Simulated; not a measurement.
# What PBEsol and HSE06 cost for Na5Ag3Cl8

The system is a periodic cell of composition Na5Ag3Cl8. A run at the HSE06 level (64 atoms, 1×1×1 k mesh) finished in 18 s, on one NVIDIA GB200 GPU and 8 threads of an Arm Neoverse V2. Every run below took under a minute.

Cell: 64 atoms, space group P1, edges of 11.075 Å, angles of 90°, 21.22 Å³ per atom. Single point with forces, populations and analysis of states, run with an electronic-structure code. Settings: plane waves to 420 eV with PAW; a 1×1×1 k mesh; no spin polarisation. HSE06 took 18 s on one NVIDIA GB200 GPU and 8 threads of an Arm Neoverse V2. Result: gap 3.75 eV, largest force 0.304 eV/Å.

Starting cell: 64 atoms, space group P1, edges of 11.084 Å, angles of 90°, 21.28 Å³ per atom. Relaxation of the atoms and part of the cell, computed with an electronic-structure code. Further output: populations. Settings: plane waves to 420 eV with PAW; a 1×1×1 shifted k mesh; no spin polarisation; symmetry off. PBEsol took 3.8 s on one NVIDIA GB200 GPU and 8 threads of an Arm Neoverse V2. Result: relaxed volume 21.22 Å³/atom, gap 2.80 eV.

The HSE06 run was launched with `dft run in.yaml --threads 8 --pin off --max-ram 118750MiB --runs-dir r --events-out ev --progress --plain --backend cuda --devices 0, --max-vram 170GiB`.

Each time is the wall time of a single run on a shared host, where other jobs can slow it. Other jobs may have used the GPU too. The program was a development build of December 2026, and later builds may differ in speed. Gaps are read on the k mesh, which can miss the band edges. The results hold for the settings shown, and need not be converged.
